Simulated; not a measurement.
# How long does CCSDT(Q) take for Ga2HO?

Ga2HO has 4 atoms, and is taken here with a charge of +1 and with spin multiplicity 1. A run at the CCSDT(Q)/cc-pVDZ level (73 basis functions) finished in 9.0 s, on 1 thread of an AMD EPYC 9R45 (Zen 5). Every run below took under a minute.

Neighbour distances: Ga–Ga 2.69 Å, Ga–O 1.76 Å, O–H 0.95 Å. Single points, computed with an electronic-structure code. Hardware for each run: 1 thread of an AMD EPYC 9R45 (Zen 5).

| Method | Basis | Energy (hartree) | Correlation energy (hartree) | HOMO–LUMO gap (eV) | Wall time | Notes |
| --- | --- | --- | --- | --- | --- | --- |
| PBE | cc-pVDZ (73 functions) | −3924.59819 | – | 3.35 | 0.60 s |  |
| r²SCAN | cc-pVDZ (73 functions) | −3925.18300 | – | – | 1.2 s |  |
| HF | cc-pVDZ (73 functions) | −3921.69125 | – | 9.24 | 0.93 s | also forces |
| B3LYP | cc-pVDZ (73 functions) | −3925.36073 | – | – | 1.1 s |  |
| PBE0 | cc-pVDZ (73 functions) | −3924.66770 | – | 4.91 | 1.1 s |  |
| ωB97M-V | cc-pVDZ (73 functions) | −3925.03321 | – | 8.72 | 3.8 s |  |
| B2PLYP | cc-pVDZ (73 functions) | −3924.36754 | – | – | 1.7 s | 29 frozen orbitals |
| MP2 | def2-SVP (83 functions) | −3921.75433 | −0.56063 | – | 0.69 s | 19 frozen orbitals |
| RPA@PBE | cc-pVDZ (73 functions) | −3922.09256 | −0.45171 | – | 1.4 s | 29 frozen orbitals |
| MRCISD+Q(8,8) | cc-pVDZ (73 functions) | −3921.99341 | – | – | 47 s | frozen core |
| CCSD(T) | cc-pVDZ (73 functions) | −3921.99263 | −0.30139 | – | 1.0 s | 29 frozen orbitals |
| BCCD(T) | cc-pVDZ (73 functions) | −3921.99281 | −0.30157 | – | 1.1 s | 29 frozen orbitals |
| CCSDT(Q) | cc-pVDZ (73 functions) | −3921.99448 | −0.30323 | – | 9.0 s | 29 frozen orbitals |

On like hardware and at like settings, MRCISD+Q(8,8)/cc-pVDZ took about 39 times as long as r²SCAN/cc-pVDZ, CCSD(T)/cc-pVDZ about 0.85 times and CCSDT(Q)/cc-pVDZ about 7.5 times. A ratio under one can come from fewer iterations or a quieter host. No ratio to r²SCAN/cc-pVDZ is drawn for MP2/def2-SVP, since the runs differ in settings. CCSDT(Q)/cc-pVDZ lies 1.85 millihartree below CCSD(T)/cc-pVDZ.

The CCSDT(Q)/cc-pVDZ run was launched with `dft run in.yaml --threads 1 --pin off --events-out ev --progress --plain --max-ram 2393MiB`.

Each time is the wall time of a single run on a host shared with other jobs, which makes it rough. The times of the program are those of a development build of December 2026. Unless noted, its times include a search for a lower state from other starts. The results hold for the settings shown, and need not be converged.
